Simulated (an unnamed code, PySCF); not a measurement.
# C6H10 at 6 levels of theory: results, times and hardware

C6H10 (SMILES C=CC(C)=CC) has 16 atoms, and is taken here as neutral and with spin multiplicity 1. A run at the CCSD(T)/def2-SVP level (134 basis functions) needed 40 s in the unnamed code, on 2 threads of an Intel Xeon at 2.7 GHz.

Neighbour distances: C–C 1.33 to 1.50 Å, C–H 1.08 to 1.09 Å. NMR calculations, computed with PySCF 2.14.0 (with in-house routines). Settings: density fitting. Hardware for each run: 1 thread of an Arm Neoverse V2.

| Method | Basis | Mean C shielding (ppm) | Mean H shielding (ppm) | HOMO–LUMO gap (eV) | Notes |
| --- | --- | --- | --- | --- | --- |
| BP86 | 6-31++G** (168 functions) | 106.6 | 28.30 | 3.97 | continuum solvent, chloroform |
| CAM-B3LYP | def2-SVP (134 functions) | 104.4 | 28.60 | 8.34 |  |
| PBE0 | pcSseg-1 (152 functions) | 91.1 | 28.29 | 5.94 | also field gradients |

No ratio to BP86/6-31++G** is drawn for CAM-B3LYP/def2-SVP or PBE0/pcSseg-1, since the runs differ in settings.

Another geometry was used too. Neighbour distances: C–C 1.34 to 1.51 Å, C–H 1.09 to 1.10 Å. Single points, run with the unnamed code. Each one ran with 2 threads of an Intel Xeon at 2.7 GHz.

| Method | Basis | Energy (hartree) | Correlation energy (hartree) | Wall time | Notes |
| --- | --- | --- | --- | --- | --- |
| MP2 | def2-TZVPP (326 functions) | −234.08316 | −1.00301 | 20 s | 6 frozen orbitals |
| CCSD(T) | def2-SVP (134 functions) | −233.75334 | −0.92679 | 40 s | 6 frozen orbitals |

No ratio is drawn from the two times, since the runs differ in settings.

Neighbour distances: C–C 1.33 to 1.50 Å, C–H 1.08 to 1.09 Å. Single point, run with the unnamed code. Settings: def2-SVP (134 functions); no search from other starts. r²SCAN-D4 took 2.7 s on 2 threads of an Intel Xeon at 2.7 GHz. Result: energy −234.30071 hartree, HOMO–LUMO gap 4.35 eV.

The CCSD(T)/def2-SVP run was launched with `dft run input.yaml --threads 2 --pin off --max-ram 5220MiB --events-out events.jsonl --progress --plain --runs-dir runs`.

Each time is the wall time of a single run on a host shared with other jobs, which makes it rough. The unnamed code was a development build of December 2026, and later builds may differ in speed. Unless noted, its times include a search for a lower state from other starts. Results belong to these settings; their convergence is not shown here.
